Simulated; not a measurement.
# Sn10H15 at 2 levels of theory: results, times and hardware

Sn10H15 has 25 atoms, and is taken here with a charge of +1 and with spin multiplicity 3, which need not be its ground state. A run at the PBE0-D4/def2-TZVP level (590 basis functions) finished in 12 s, on one NVIDIA H100 GPU and 2 threads of an AMD EPYC 7R13 (Zen 3). Every run below took under a minute.

Neighbour distances: Sn–Sn 2.81 to 2.86 Å, Sn–H 1.73 to 1.74 Å. Single points, computed with an electronic-structure code. Settings: def2-TZVP (590 functions); unrestricted; no search from other starts; density fitting; core potential. Hardware for each run: one NVIDIA H100 GPU and 2 threads of an AMD EPYC 7R13 (Zen 3).
- PBE-D4 (started from an earlier run): 17 s; energy −2151.89618 hartree
- PBE0-D4: 12 s; energy −2152.00255 hartree

No cost ratio is given, since the runs differ in settings.

The PBE0-D4 run was launched with `dft run in.yaml --threads 2 --pin off --events-out ev --progress --plain --max-ram 22528MiB --backend cuda --devices 0, --max-vram 18GiB`.

Times are wall-clock times, each measured once on a host shared with other jobs, which makes it rough. Other jobs may have used the GPU too. The program was a development build of December 2026, and later builds may differ in speed. Results belong to these settings; their convergence is not shown here.
